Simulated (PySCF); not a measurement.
# Timings for C4H4ClFO2: revPBE and mPW1PW91

C4H4ClFO2 (SMILES CC(=O)OC(F)=CCl) has 12 atoms, and is taken here as neutral and with spin multiplicity 1. An NMR calculation at the mPW1PW91/pcSseg-1 level (163 basis functions) took 16 s in PySCF, on 1 thread of an Arm Neoverse V2.

Neighbour distances include: C–Cl 1.71 Å, C–F 1.34 Å, C–O 1.20 to 1.36 Å, C–C 1.33 to 1.50 Å. NMR calculation with field gradients, run with PySCF 2.14.0 (with in-house routines). Settings: pcSseg-1 (163 functions); density fitting; continuum solvent, dichloromethane. mPW1PW91 took 16 s on 1 thread of an Arm Neoverse V2. Result: mean C shielding 70.2 ppm, mean H shielding 28.17 ppm, HOMO–LUMO gap 6.55 eV.

Another geometry was used too. Neighbour distances include: C–Cl 1.71 Å, C–F 1.33 Å, C–O 1.19 to 1.37 Å, C–C 1.32 to 1.50 Å. NMR calculation, run with PySCF 2.14.0 (with in-house routines). Settings: pcSseg-1 (163 functions); density fitting; continuum solvent, acetone. revPBE took 11 s on 1 thread of an Arm Neoverse V2. Result: mean C shielding 69.2 ppm, mean H shielding 28.50 ppm, HOMO–LUMO gap 4.60 eV.

Each time is the wall time of a single run on a shared host, where other jobs can slow it. The results hold for the settings shown, and need not be converged.
